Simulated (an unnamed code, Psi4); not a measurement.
# The cost of calculations on C4H10N2

C4H10N2 (SMILES C1CNCCN1) has 16 atoms, and is taken here as neutral and with spin multiplicity 3, which need not be its ground state.

Neighbour distances: C–N 1.45 Å, C–C 1.52 Å, N–H 1.01 Å, C–H 1.09 to 1.10 Å. Single points, run with Psi4 1.11. Settings: 6-31G* (104 functions); unrestricted.

| Method | Energy (hartree) | Correlation energy (hartree) | Wall time | Hardware | Notes |
| --- | --- | --- | --- | --- | --- |
| BLYP | −267.56662 | – | 2.1 min | 1 thread, Intel Xeon Platinum 8259CL (Cascade Lake) | also forces |
| PBE | −267.35667 | – | 1.7 min | 1 thread, Intel Xeon Platinum 8259CL (Cascade Lake) |  |
| r²SCAN | −267.53168 | – | 5.0 min | 1 thread, Intel Xeon Platinum 8259CL (Cascade Lake) | also forces |
| HF | −265.86470 | – | 22 s | 1 thread, AMD EPYC 7R43 (Zen 3) | also forces |
| B3LYP | −267.69269 | – | 98 s | 1 thread, Intel Xeon Platinum 8259CL (Cascade Lake) |  |
| HSE06 | −267.39597 | – | 4.2 min | 1 thread, Intel Xeon Platinum 8259CL (Cascade Lake) | also forces |
| PBE0 | −267.37226 | – | 2.3 min | 1 thread, Intel Xeon Platinum 8259CL (Cascade Lake) | also forces |
| B2PLYP | −267.36141 | – | 1.8 min | 1 thread, Intel Xeon Platinum 8175M (Skylake) | 6 frozen orbitals; density fitting for correlation |
| MP2 | −266.75572 | −0.89102 | 19 s | 1 thread, AMD EPYC 7R43 (Zen 3) | 6 frozen orbitals |

On like hardware and at like settings, r²SCAN took about 2.4 times as long as BLYP. No ratio to BLYP is drawn for the other higher levels, because of different hardware or settings or possibly different loads on the hosts.

Another geometry was used too. Neighbour distances: C–N 1.45 to 1.46 Å, C–C 1.54 Å, N–H 1.01 Å, C–H 1.09 to 1.10 Å. Single points with forces, run with the unnamed code. Settings: unrestricted.

| Method | Basis | Energy (hartree) | Dipole (D) | Hardware | Notes |
| --- | --- | --- | --- | --- | --- |
| LDA | def2-mTZVP (144 functions) | −265.54126 | 1.29 | 2 threads, AMD EPYC 7R13 (Zen 3) | scalar-relativistic |
| r²SCAN50-D3(BJ)-ATM | def2-TZVPD (312 functions) | −267.62144 | 4.22 | 1 × NVIDIA H100 + 2 threads, AMD EPYC 7R13 (Zen 3) | density fitting |

The r²SCAN50-D3(BJ)-ATM/def2-TZVPD run was launched with `dft run in.yaml --threads 2 --pin off --events-out ev --progress --plain --max-ram 32768MiB --backend cuda --devices 0, --max-vram 18GiB`.

Times are wall-clock times, each measured once on a host shared with other jobs, which makes it rough. The unnamed code was a development build of December 2026. The results hold for the settings shown, and need not be converged.
